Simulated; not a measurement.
# The cost of calculations on CH7BClN

CH7BClN has 11 atoms, and is taken here as neutral and with spin multiplicity 1. A geometry optimisation at the PBE0-D4/6-31G* level (78 basis functions) took 1.7 min, on 1 thread of an Arm Neoverse V1. Every run below took under five minutes.

Neighbour distances at the start include: B–Cl 1.77 Å, C–N 1.44 Å, B–N 1.46 Å, N–H 1.01 Å. No bond of normal length joins CH5BClN and H2, which come within 2.18 Å. Geometry optimisation, computed with an electronic-structure code. Settings: 6-31G* (78 functions). PBE0-D4 took 1.7 min on 1 thread of an Arm Neoverse V1. Result: energy −581.84689 hartree, dipole 3.12 D.

Neighbour distances at the start include: B–Cl 1.78 Å, C–N 1.45 Å, B–N 1.47 Å, N–H 1.02 Å. No bond of normal length joins CH5BClN and H2, which come within 2.17 Å. Geometry optimisation, computed with an electronic-structure code. Settings: 6-31G* (78 functions). PBE-D4 took 74 s on 1 thread of an Arm Neoverse V1. Result: energy −581.78719 hartree, dipole 3.11 D.

The PBE0-D4 run was launched with `dft run input.yaml --threads 1 --pin off --max-ram 2048MiB --backend cpu --events-out ev --progress --plain --runs-dir out`.

Times are wall-clock times, each measured once on a host shared with other jobs, which makes it rough. The times of the program are those of a development build of December 2026. Unless noted, its times include a search for a lower state from other starts. The results hold for the settings shown, and need not be converged.
